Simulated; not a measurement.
# Timings for C2H3AgOS: PBE, PBE0 and more

C2H3AgOS has 8 atoms, and is taken here with a charge of +1 and with spin multiplicity 2. A run at the PBE0-D4/def2-TZVP level (188 basis functions) needed 4.4 s, on 4 threads of an Arm Neoverse V2, building on an earlier run. Every run below took under ten seconds.

Neighbour distances include: Ag–S 2.31 Å, Ag–C 2.02 Å, C–S 1.83 Å, C–O 1.13 Å. Single points, run with an electronic-structure code. Settings: def2-TZVP (188 functions); unrestricted; no search from other starts; core potential; started from an earlier run. Each run used 4 threads of an Arm Neoverse V2.

| Method | Energy (hartree) | Wall time |
| --- | --- | --- |
| PBE-D4 | −697.91431 | 3.0 s |
| r²SCAN-D4 | −698.18656 | 7.5 s |
| PBE0-D4 | −697.92570 | 4.4 s |

No ratio to PBE-D4 is drawn for r²SCAN-D4 or PBE0-D4, because of a start from an earlier run.

The PBE0-D4 run was launched with `dft run in.yaml --threads 4 --pin off --events-out ev --progress --plain --max-ram 3916MiB`.

Times are wall-clock times, each measured once on a host shared with other jobs, which makes it rough. The times of the program are those of a development build of December 2026. Results belong to these settings; their convergence is not shown here.
